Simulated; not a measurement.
What PBE and r²SCAN cost for LiPF6

The system is a crystal of composition LiPF6. A run at the r²SCAN level (8 atoms, 6×6×6 k mesh) needed 15 s, on 1 thread of an Intel Xeon at 2.7 GHz.

Starting cell: 8 atoms, space group R-3, edges of 4.994 Å, angles of 57.5°, 10.37 Å³ per atom. Relaxation of cell and atoms, computed with an electronic-structure code. Settings: plane waves to 420 eV with PAW; a 6×6×6 k mesh; no spin polarisation. PBE took 60 s on 1 thread of an Arm Neoverse V1. Result: relaxed volume 11.86 Å³/atom, gap 7.61 eV.

Another cell: 8 atoms, space group R-3, edges of 4.912 Å, angles of 57.5°, 9.87 Å³ per atom. Single point with forces and stress, computed with an electronic-structure code. Settings: plane waves to 500 eV with PAW; a 6×6×6 k mesh; no spin polarisation. r²SCAN took 15 s on 1 thread of an Intel Xeon at 2.7 GHz. Result: gap 9.97 eV, pressure 8.5 GPa, largest force 0.849 eV/Å.

The forces show that the atoms are well away from equilibrium.

The r²SCAN run was launched with:
    dft run input.yaml --threads 1 --pin off --max-ram 2560MiB --backend cpu --events-out ev --progress --plain --runs-dir out

Times are wall-clock times, each measured once on a host shared with other jobs, which makes it rough. The program was a development build of December 2026, and later builds may differ in speed. Gaps are read on the k mesh, which can miss the band edges. The results hold for the settings shown, and need not be converged.
